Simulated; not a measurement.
# Timings for BSiHF2: PBE, CCSD(T) and more

BSiHF2 has 5 atoms, and is taken here as neutral and with spin multiplicity 1. A run at the CCSD(T)/def2-TZVPP level (149 basis functions) finished in 15 s, on 2 threads of an Intel Xeon Platinum 8488C (Sapphire Rapids). Every run below took under a minute.

Neighbour distances: Si–F 1.62 Å, B–Si 1.98 Å, B–F 1.27 Å, Si–H 1.51 Å. Single points, computed with an electronic-structure code. Settings: def2-TZVPP (149 functions). Each one ran with 2 threads of an Intel Xeon Platinum 8488C (Sapphire Rapids).

| Method | Energy (hartree) | Correlation energy (hartree) | HOMO–LUMO gap (eV) | Wall time | Notes |
| --- | --- | --- | --- | --- | --- |
| PBE-D4 | −514.37590 | – | – | 1.0 s |  |
| r²SCAN-D4 | −514.62281 | – | – | 1.6 s |  |
| B3LYP-D4 | −514.77937 | – | – | 1.3 s |  |
| PBE0-D4 | −514.39888 | – | 3.69 | 1.3 s |  |
| ωB97M-V | −514.66985 | – | – | 3.6 s |  |
| CCSD(T) | −513.93523 | −0.74296 | – | 15 s | 8 frozen orbitals |

On like hardware and at like settings, r²SCAN-D4 took about 1.6 times as long as PBE-D4, ωB97M-V about 3.6 times and CCSD(T) about 15 times.

Neighbour distances at the start: Si–F 1.63 Å, B–Si 1.85 Å, B–F 1.31 Å, Si–H 1.46 Å. Geometry optimisations, computed with an electronic-structure code.

| Method | Basis | Energy (hartree) | Dipole (D) | Wall time | Hardware |
| --- | --- | --- | --- | --- | --- |
| r²SCAN-D4 | def2-SVP (65 functions) | −514.23503 | 2.17 | 41 s | 1 thread, Intel Xeon at 2.5 GHz (Skylake/Cascade Lake) |
| PBE0-D4 | def2-TZVP (136 functions) | −514.39860 | 2.18 | 24 s | 2 threads, Arm Neoverse V1 |

No ratio is drawn from the two times, since the runs differ in hardware and settings.

The CCSD(T)/def2-TZVPP run was launched with `dft run in.yaml --threads 2 --pin off --events-out ev --progress --plain --max-ram 4352MiB`.

Each time is the wall time of a single run on a host shared with other jobs, which makes it rough. The times of the program are those of a development build of December 2026. Unless noted, its times include a search for a lower state from other starts. The results hold for the settings shown, and need not be converged.
